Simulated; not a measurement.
# Timings for C6H7BSe: r²SCAN, CCSD(T) and more

C6H7BSe (SMILES Bc1cc[se]c1C=C) has 15 atoms, and is taken here as neutral and with spin multiplicity 1. A run at the CCSD(T)/def2-SVP level (165 basis functions) needed 2.7 min, on 2 threads of an Arm Neoverse V2. Every run below took under five minutes.

Neighbour distances include: C–Se 1.87 to 1.88 Å, C–C 1.34 to 1.45 Å, B–C 1.53 Å, C–H 1.09 Å. Single points, run with an electronic-structure code. Hardware for each run: 2 threads of an Arm Neoverse V2.
- MP2 (def2-TZVPP, 363 functions; 16 frozen orbitals): 38 s; energy −2657.17364 hartree, correlation energy −1.32946 hartree
- CCSD(T) (def2-SVP, 165 functions; 16 frozen orbitals): 2.7 min; energy −2656.47090 hartree, correlation energy −1.20485 hartree

No ratio is drawn from the two times, since the runs differ in settings.

Another geometry was used too. Neighbour distances include: C–Se 1.86 to 1.88 Å, C–C 1.33 to 1.44 Å, B–C 1.53 Å, C–H 1.08 Å. Single point, run with an electronic-structure code. Settings: def2-SVP (165 functions); no search from other starts. r²SCAN-D4 took 6.3 s on 2 threads of an Arm Neoverse V2. Result: energy −2658.55936 hartree, HOMO–LUMO gap 2.84 eV.

The CCSD(T)/def2-SVP run was launched with `dft run input.yaml --threads 2 --pin off --max-ram 5220MiB --events-out events.jsonl --progress --plain --runs-dir runs`.

Each time is the wall time of a single run on a host shared with other jobs, which makes it rough. The program was a development build of December 2026, and later builds may differ in speed. Unless noted, its times include a search for a lower state from other starts. The results hold for the settings shown, and need not be converged.
